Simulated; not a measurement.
# What HF and r²SCAN cost for CH5FSi3

CH5FSi3 has 10 atoms, and is taken here as neutral and with spin multiplicity 1. A run at the r²SCAN-D4/def2-SVP level (107 basis functions) needed 2.3 s, on 2 threads of an Arm Neoverse V1. Every run below took under ten seconds.

Neighbour distances: Si–F 1.68 Å, Si–C 1.78 to 1.88 Å, Si–H 1.46 to 1.47 Å. Single points, run with an electronic-structure code. Each one ran with 2 threads of an Arm Neoverse V1.
- r²SCAN-D4 (def2-SVP, 107 functions; no search from other starts): 2.3 s; energy −1008.87690 hartree
- HF (STO-3G, 42 functions): 0.18 s; energy −995.05526 hartree

No cost ratio is given, since the runs differ in settings.

The r²SCAN-D4/def2-SVP run was launched with `dft run input.yaml --threads 2 --pin off --max-ram 4350MiB --events-out events.jsonl --progress --plain --runs-dir runs`.

Each time is the wall time of a single run on a shared host, where other jobs can slow it. The times of the program are those of a development build of December 2026. Unless noted, its times include a search for a lower state from other starts. Results belong to these settings; their convergence is not shown here.
